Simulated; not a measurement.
The cost of calculations on C4H3B

C4H3B has 8 atoms, and is taken here as neutral and with spin multiplicity 1. A run at the CCSD(T)/def2-TZVPP level (197 basis functions) took 68 s, on 2 threads of an Arm Neoverse V1.

Neighbour distances: C–C 1.38 to 1.83 Å, B–C 1.52 Å, C–H 1.08 Å, B–H 1.19 Å. Single points, computed with an electronic-structure code. Settings: def2-TZVPP (197 functions). Each one ran with 2 threads of an Arm Neoverse V1.

Method     Energy (hartree)  Correlation energy (hartree)  HOMO–LUMO gap (eV)  Wall time  Notes
PBE-D4     −178.63544        –                             –                   2.6 s
r²SCAN-D4  −178.76241        –                             –                   4.4 s
B3LYP-D4   −178.88605        –                             –                   2.5 s
PBE0-D4    −178.64716        –                             4.33                2.7 s
ωB97M-V    −178.80124        –                             –                   8.5 s
CCSD(T)    −178.45585        −0.74631                      –                   68 s       5 frozen orbitals

On like hardware and at like settings, r²SCAN-D4 took about 1.7 times as long as PBE-D4, ωB97M-V about 3.2 times and CCSD(T) about 26 times.

The CCSD(T) run was launched with:
    dft run in.yaml --threads 2 --pin off --events-out ev --progress --plain --max-ram 4352MiB

Each time is the wall time of a single run on a host shared with other jobs, which makes it rough. The times of the program are those of a development build of December 2026. Unless noted, its times include a search for a lower state from other starts. Results belong to these settings; their convergence is not shown here.
